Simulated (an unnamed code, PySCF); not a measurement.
The cost of calculations on C4H7BF3P

C4H7BF3P (SMILES CCC1=C[PH+]1[B-](F)(F)F) has 16 atoms, and is taken here as neutral and with spin multiplicity 1.

Neighbour distances include: C–P 1.82 to 1.83 Å, B–P 2.31 Å, B–F 1.33 to 1.34 Å, C–C 1.31 to 1.53 Å. Single points, run with the unnamed code. Each one ran with 4 threads of an Arm Neoverse V2.

Method     Basis                     Energy (hartree)  Wall time  Notes
r²SCAN-D4  def2-SVP (165 functions)  −821.75227        2.5 s      no search from other starts
HF         STO-3G (56 functions)     −809.16193        0.24 s

No cost ratio is given, since the runs differ in settings.

Another geometry was used too. Neighbour distances include: C–P 1.82 to 1.83 Å, B–P 2.31 Å, B–F 1.33 Å, C–C 1.31 to 1.53 Å. NMR calculation with field gradients, computed with PySCF 2.14.0 (with in-house routines). Settings: pcSseg-1 (195 functions); density fitting; PBE0. Result: mean C shielding 115.5 ppm, mean H shielding 28.82 ppm, HOMO–LUMO gap 7.04 eV.

The r²SCAN-D4/def2-SVP run was launched with:
    dft run input.yaml --threads 4 --pin off --max-ram 7830MiB --events-out events.jsonl --progress --plain --runs-dir runs

Each time is the wall time of a single run on a host shared with other jobs, which makes it rough. The times of the unnamed code are those of a development build of December 2026. Unless noted, its times include a search for a lower state from other starts. Results belong to these settings; their convergence is not shown here.
